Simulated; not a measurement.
# C5H8Si at 3 levels of theory: results, times and hardware

C5H8Si (SMILES C=CC1=C[SiH2]C1) has 14 atoms, and is taken here as neutral and with spin multiplicity 1. A run at the CCSD(T)/def2-SVP level (128 basis functions) took 29 s, on 2 threads of an Intel Xeon at 2.7 GHz.

Neighbour distances: Si–C 1.87 to 1.92 Å, C–C 1.34 to 1.53 Å, Si–H 1.49 Å, C–H 1.09 to 1.10 Å. Single points, run with an electronic-structure code. Hardware for each run: 2 threads of an Intel Xeon at 2.7 GHz.

| Method | Basis | Energy (hartree) | Correlation energy (hartree) | Wall time | Notes |
| --- | --- | --- | --- | --- | --- |
| MP2 | def2-TZVPP (309 functions) | −483.88097 | −0.92693 | 22 s | 10 frozen orbitals |
| CCSD(T) | def2-SVP (128 functions) | −483.49452 | −0.85605 | 29 s | 10 frozen orbitals |

No ratio is drawn from the two times, since the runs differ in settings.

Another geometry was used too. Neighbour distances: Si–C 1.88 to 1.93 Å, C–C 1.33 to 1.51 Å, Si–H 1.46 Å, C–H 1.08 to 1.09 Å. Single point, computed with an electronic-structure code. Settings: def2-SVP (128 functions); no search from other starts. r²SCAN-D4 took 3.6 s on 2 threads of an Intel Xeon at 2.7 GHz. Result: energy −484.39294 hartree.

The CCSD(T)/def2-SVP run was launched with `dft run input.yaml --threads 2 --pin off --max-ram 4350MiB --events-out events.jsonl --progress --plain --runs-dir runs`.

Each time is the wall time of a single run on a shared host, where other jobs can slow it. The times of the program are those of a development build of December 2026. Unless noted, its times include a search for a lower state from other starts. Results belong to these settings; their convergence is not shown here.
